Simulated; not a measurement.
# The cost of calculations on SnGeSiH8

SnGeSiH8 (SMILES [SiH3][SnH2][GeH3]) has 11 atoms, and is taken here as neutral and with spin multiplicity 3, which need not be its ground state. A run at the PBE0/def2-TZVPD level (225 basis functions) took 22 s, on 2 threads of an Intel Xeon 6975P-C (Granite Rapids). Every run below took under a minute.

Neighbour distances include: Sn–Ge 2.62 Å, Sn–Si 2.59 Å, Sn–H 1.73 Å, Ge–H 1.55 Å. Single point, computed with an electronic-structure code. Settings: def2-TZVPD (225 functions); unrestricted; core potential. PBE0 took 22 s on 2 threads of an Intel Xeon 6975P-C (Granite Rapids). Result: energy −2585.02471 hartree.

Another geometry was used too. Neighbour distances include: Sn–Ge 2.57 Å, Sn–Si 2.53 Å, Sn–H 1.69 Å, Ge–H 1.49 to 1.50 Å. Single point, run with an electronic-structure code. Settings: def2-SVP (116 functions); unrestricted; no search from other starts; core potential. r²SCAN-D4 took 2.8 s on 2 threads of an Intel Xeon 6975P-C (Granite Rapids). Result: energy −2585.06719 hartree.

The PBE0/def2-TZVPD run was launched with `dft run input.yaml --threads 2 --pin off --max-ram 4350MiB --events-out events.jsonl --progress --plain --runs-dir runs`.

Each time is the wall time of a single run on a host shared with other jobs, which makes it rough. The program was a development build of December 2026, and later builds may differ in speed. Unless noted, its times include a search for a lower state from other starts. Results belong to these settings; their convergence is not shown here.
